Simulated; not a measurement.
# Si2NH5Cl2 at 11 levels of theory: results, times and hardware

Si2NH5Cl2 (SMILES N[Si]([SiH3])(Cl)Cl) has 10 atoms, and is taken here as neutral and with spin multiplicity 1. A run at the CCSD(T)/def2-TZVPP level (269 basis functions) finished in 2.9 min, on 4 threads of an Arm Neoverse V1. Every run below took under five minutes.

Neighbour distances include: Si–Cl 2.05 to 2.07 Å, Si–Si 2.33 Å, Si–N 1.70 Å, Si–H 1.48 to 1.49 Å. Single points, run with an electronic-structure code. Each one ran with 4 threads of an Arm Neoverse V1.

| Method | Basis | Energy (hartree) | Correlation energy (hartree) | HOMO–LUMO gap (eV) | Dipole (D) | Wall time | Notes |
| --- | --- | --- | --- | --- | --- | --- | --- |
| LDA | def2-TZVPP (269 functions) | −1551.58972 | – | 5.45 | – | 1.6 s |  |
| BLYP-D4 | def2-TZVPP (269 functions) | −1557.34033 | – | 5.55 | – | 2.5 s |  |
| B97M-V | def2-TZVPP (269 functions) | −1556.96522 | – | 6.05 | – | 13 s |  |
| r²SCAN-D4 | def2-TZVPP (269 functions) | −1557.21842 | – | 6.08 | 2.23 | 6.5 s | also forces |
| BHLYP-D4 | def2-TZVPP (269 functions) | −1557.34226 | – | 9.88 | – | 4.7 s |  |
| HSE06-D4 | def2-TZVPP (269 functions) | −1556.72511 | – | 6.94 | – | 4.6 s |  |
| PBE0-D4 | def2-TZVPP (269 functions) | −1556.75726 | – | 7.72 | – | 4.5 s |  |
| PBE-QIDH | def2-TZVPP (269 functions) | −1556.40590 | – | – | – | 7.0 s | 21 frozen orbitals |
| MP2 | def2-QZVPP (487 functions) | −1555.39870 | −0.90939 | – | – | 24 s | 21 frozen orbitals |
| RPA@PBE | def2-TZVPP (269 functions) | −1555.79379 | −1.41827 | – | – | 6.5 s | 21 frozen orbitals |
| CCSD(T) | def2-TZVPP (269 functions) | −1555.38006 | −0.93708 | – | – | 2.9 min | 21 frozen orbitals |

At the same numerical settings on the same kind of machine, PBE-QIDH/def2-TZVPP took about 4.5 times as long as LDA/def2-TZVPP, RPA@PBE/def2-TZVPP about 4.2 times and CCSD(T)/def2-TZVPP about 110 times. No ratio to LDA/def2-TZVPP is drawn for r²SCAN-D4/def2-TZVPP or MP2/def2-QZVPP, since the runs differ in settings.

The CCSD(T)/def2-TZVPP run was launched with `dft run in.yaml --threads 4 --pin off --events-out ev --progress --plain --max-ram 10444MiB`.

Times are wall-clock times, each measured once on a host shared with other jobs, which makes it rough. The program was a development build of December 2026, and later builds may differ in speed. Unless noted, its times include a search for a lower state from other starts. The results hold for the settings shown, and need not be converged.
